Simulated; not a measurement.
# The cost of calculations on C7H5PS

C7H5PS (SMILES C#Cc1ccc(S)pc1) has 14 atoms, and is taken here as neutral and with spin multiplicity 1. A run at the r²SCAN-D4/def2-SVP level (159 basis functions) took 5.7 s, on 2 threads of an Arm Neoverse V1.

Neighbour distances include: C–S 1.77 Å, C–P 1.73 to 1.75 Å, C–C 1.20 to 1.42 Å, S–H 1.34 Å. Single points, computed with an electronic-structure code. Hardware for each run: 2 threads of an Arm Neoverse V1.

| Method | Basis | Energy (hartree) | HOMO–LUMO gap (eV) | Wall time | Notes |
| --- | --- | --- | --- | --- | --- |
| r²SCAN-D4 | def2-SVP (159 functions) | −1008.57862 | 3.20 | 5.7 s | no search from other starts |
| HF | STO-3G (58 functions) | −994.71386 | – | 0.52 s |  |

No cost ratio is given, since the runs differ in settings.

The r²SCAN-D4/def2-SVP run was launched with `dft run input.yaml --threads 2 --pin off --max-ram 5220MiB --events-out events.jsonl --progress --plain --runs-dir runs`.

Each time is the wall time of a single run on a host shared with other jobs, which makes it rough. The times of the program are those of a development build of December 2026. Unless noted, its times include a search for a lower state from other starts. The results hold for the settings shown, and need not be converged.
